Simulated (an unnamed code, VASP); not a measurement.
# NbCrP: results and run times by method

The system is a crystal of composition NbCrP. A relaxation at fixed volume at the r²SCAN level (12 atoms, 6×10×6 k mesh) needed 4.7 min in the unnamed code, on 8 threads of an Arm Neoverse V1.

Starting cell: 12 atoms, space group Pnma, edges of 6.259, 3.540 and 7.379 Å, angles of 90°, 13.62 Å³ per atom. Relaxation at fixed volume, computed with the unnamed code. Further output: populations. Settings: plane waves to 500 eV with PAW; a 6×10×6 k mesh; spin-polarised. r²SCAN took 4.7 min on 8 threads of an Arm Neoverse V1. Result: no gap, net moment 7.45 μB.

Another cell: 12 atoms, space group Pnma, edges of 6.288, 3.536 and 7.421 Å, angles of 90°, 13.75 Å³ per atom. Single point with forces, stress, populations and fields on a grid, computed with VASP 6.6.1. Settings: plane waves to 500 eV with PAW (Cr_pv, Nb_sv, P); a 4×8×4 k mesh; spin-polarised; PBEsol. Result: no gap, pressure −8.9 GPa, largest force 0.224 eV/Å, net moment 5.62 μB.

The r²SCAN run was launched with `dft run input.yaml --threads 8 --pin off --max-ram 22528MiB --backend cpu --events-out ev --progress --plain --runs-dir out`.

Times are wall-clock times, each measured once on a shared host, where other jobs can slow it. The times of the unnamed code are those of a development build of December 2026. With spin, its times can include a search for a lower state. Results belong to these settings; their convergence is not shown here.
